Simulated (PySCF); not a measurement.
How long does PBE0 take for C4H8P2S?

C4H8P2S (SMILES C=CC1CP1(P)=S) has 15 atoms, and is taken here as neutral and with spin multiplicity 1. An NMR calculation at the PBE0/pcSseg-1 level (180 basis functions) finished in 34 s in PySCF, on 1 thread of an Intel Xeon Platinum 8488C (Sapphire Rapids).

Neighbour distances include: P–S 1.94 Å, P–P 2.20 Å, C–P 1.81 to 1.84 Å, C–C 1.34 to 1.54 Å. NMR calculations, run with PySCF 2.14.0 (with in-house routines). Settings: pcSseg-1 (180 functions); density fitting. Each one ran with 1 thread of an Intel Xeon Platinum 8488C (Sapphire Rapids).

Method  Mean C shielding (ppm)  Mean H shielding (ppm)  HOMO–LUMO gap (eV)  Wall time  Notes
PBE0    101.7                   27.31                   5.72                34 s       continuum solvent, water
WP04    90.9                    28.11                   4.37                38 s

No cost ratio is given, since the runs differ in settings.

Times are wall-clock times, each measured once on a host shared with other jobs, which makes it rough. The results hold for the settings shown, and need not be converged.
